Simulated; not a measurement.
The cost of calculations on C3H10Si2

C3H10Si2 (SMILES [SiH3]C1C[SiH2]C1) has 15 atoms, and is taken here as neutral and with spin multiplicity 1. A run at the CCSD(T)/def2-TZVPP level (317 basis functions) finished in 7.4 min, on 4 threads of an Intel Xeon Platinum 8488C (Sapphire Rapids).

Neighbour distances: Si–C 1.88 Å, C–C 1.57 Å, Si–H 1.49 Å, C–H 1.09 to 1.10 Å. Single points, computed with an electronic-structure code. Each run used 4 threads of an Intel Xeon Platinum 8488C (Sapphire Rapids).

Method      Basis                       Energy (hartree)  Correlation energy (hartree)  HOMO–LUMO gap (eV)  Dipole (D)  Wall time  Notes
BLYP-D4     def2-TZVPP (317 functions)  −699.29252        –                             6.09                –           3.2 s
revPBE-D4   def2-TZVPP (317 functions)  −699.23269        –                             6.15                –           3.3 s
B97M-V      def2-TZVPP (317 functions)  −699.21190        –                             6.60                –           9.0 s
r²SCAN-D4   def2-TZVPP (317 functions)  −699.22642        –                             6.71                0.95        5.0 s      also forces
HSE06-D4    def2-TZVPP (317 functions)  −698.94942        –                             7.35                –           4.3 s
PBE0-D4     def2-TZVPP (317 functions)  −698.97152        –                             8.12                –           3.8 s
r²SCAN0-D4  def2-TZVPP (317 functions)  −699.21313        –                             8.50                –           6.0 s
B2PLYP      def2-TZVPP (317 functions)  −698.99120        –                             –                   –           6.5 s      13 frozen orbitals
MP2         def2-QZVPP (611 functions)  −698.16844        −0.82026                      –                   –           33 s       13 frozen orbitals
RPA@PBE     def2-TZVPP (317 functions)  −698.63029        −1.36724                      –                   –           6.5 s      13 frozen orbitals
CCSD(T)     def2-TZVPP (317 functions)  −698.19421        −0.86944                      –                   –           7.4 min    13 frozen orbitals

On like hardware and at like settings, B2PLYP/def2-TZVPP took about 2.1 times as long as BLYP-D4/def2-TZVPP, RPA@PBE/def2-TZVPP about 2.1 times and CCSD(T)/def2-TZVPP about 140 times. No ratio to BLYP-D4/def2-TZVPP is drawn for r²SCAN-D4/def2-TZVPP or MP2/def2-QZVPP, since the runs differ in settings.

The CCSD(T)/def2-TZVPP run was launched with:
    dft run in.yaml --threads 4 --pin off --events-out ev --progress --plain --max-ram 10444MiB

Times are wall-clock times, each measured once on a host shared with other jobs, which makes it rough. The program was a development build of December 2026, and later builds may differ in speed. Unless noted, its times include a search for a lower state from other starts. The results hold for the settings shown, and need not be converged.
